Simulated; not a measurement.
# InNH4 at 7 levels of theory: results, times and hardware

InNH4 has 6 atoms, and is taken here with a charge of −1 and with spin multiplicity 2. A run at the CCSD(T)/def2-TZVPD level (129 basis functions) needed 30 s, on 4 threads of an Arm Neoverse V1, building on an earlier run.

Neighbour distances: In–N 2.02 Å, In–H 1.72 Å, N–H 1.01 Å. Single points, run with an electronic-structure code. Settings: def2-TZVPD (129 functions); unrestricted; core potential. Each run used 4 threads of an Arm Neoverse V1.

| Method | Energy (hartree) | Correlation energy (hartree) | Wall time | Notes |
| --- | --- | --- | --- | --- |
| PBE-D4 | −247.22017 | – | 2.0 s | no search from other starts; started from an earlier run |
| r²SCAN-D4 | −247.32831 | – | 3.3 s | no search from other starts; started from an earlier run |
| PBE0-D4 | −247.22257 | – | 3.0 s |  |
| CCSD(T) | −246.52106 | −0.55803 | 30 s | 5 frozen orbitals; no search from other starts; started from an earlier run |

No ratio to PBE-D4 is drawn for r²SCAN-D4, PBE0-D4 or CCSD(T), because of different settings or a start from an earlier run. The highest filled level lies above zero in at least one run, where the extra charge is then held only by the finite basis.

Another geometry was used too. Neighbour distances: In–N 2.20 Å, In–H 1.83 Å, N–H 1.03 Å. Single points, run with an electronic-structure code. Settings: def2-TZVPP (137 functions); unrestricted; core potential. Each run used 1 thread of an Arm Neoverse V1.

| Method | Energy (hartree) | Correlation energy (hartree) | Wall time | Notes |
| --- | --- | --- | --- | --- |
| PBE | −247.23472 | – | 4.5 s |  |
| HF | −245.98304 | – | 3.3 s |  |
| MP2 | −246.51287 | −0.52982 | 4.5 s | 5 frozen orbitals |

No ratio to PBE is drawn for MP2, because of searches for a lower state.

The CCSD(T)/def2-TZVPD run was launched with `dft run in.yaml --threads 4 --pin off --events-out ev --progress --plain --max-ram 3916MiB`.

Times are wall-clock times, each measured once on a shared host, where other jobs can slow it. The program was a development build of December 2026, and later builds may differ in speed. Unless noted, its times include a search for a lower state from other starts. The results hold for the settings shown, and need not be converged.
